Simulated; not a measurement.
How long does CCSD(T) take for CH5AlN?

CH5AlN has 8 atoms, and is taken here as neutral and with spin multiplicity 2. A run at the CCSD(T)/def2-TZVPP level (174 basis functions) finished in 2.2 min, on 2 threads of an Arm Neoverse V1. Every run below took under five minutes.

Neighbour distances include: Al–N 1.87 Å, Al–C 2.17 Å, C–N 1.38 Å, Al–H 1.58 Å. Single points, run with an electronic-structure code. Settings: def2-TZVPP (174 functions); unrestricted. Each one ran with 2 threads of an Arm Neoverse V1.

Method     Energy (hartree)  Correlation energy (hartree)  Wall time  Notes
PBE-D4     −338.03290        –                             4.4 s
r²SCAN-D4  −338.21110        –                             10 s
B3LYP-D4   −338.32942        –                             6.5 s
PBE0-D4    −338.06492        –                             6.5 s
ωB97M-V    −338.22345        –                             19 s
CCSD(T)    −337.65543        −0.50574                      2.2 min    7 frozen orbitals

No ratio to PBE-D4 is drawn for the higher levels, because of different settings or searches for a lower state.

The CCSD(T) run was launched with:
    dft run in.yaml --threads 2 --pin off --events-out ev --progress --plain --max-ram 4352MiB

Each time is the wall time of a single run on a host shared with other jobs, which makes it rough. The program was a development build of December 2026, and later builds may differ in speed. Unless noted, its times include a search for a lower state from other starts. Results belong to these settings; their convergence is not shown here.
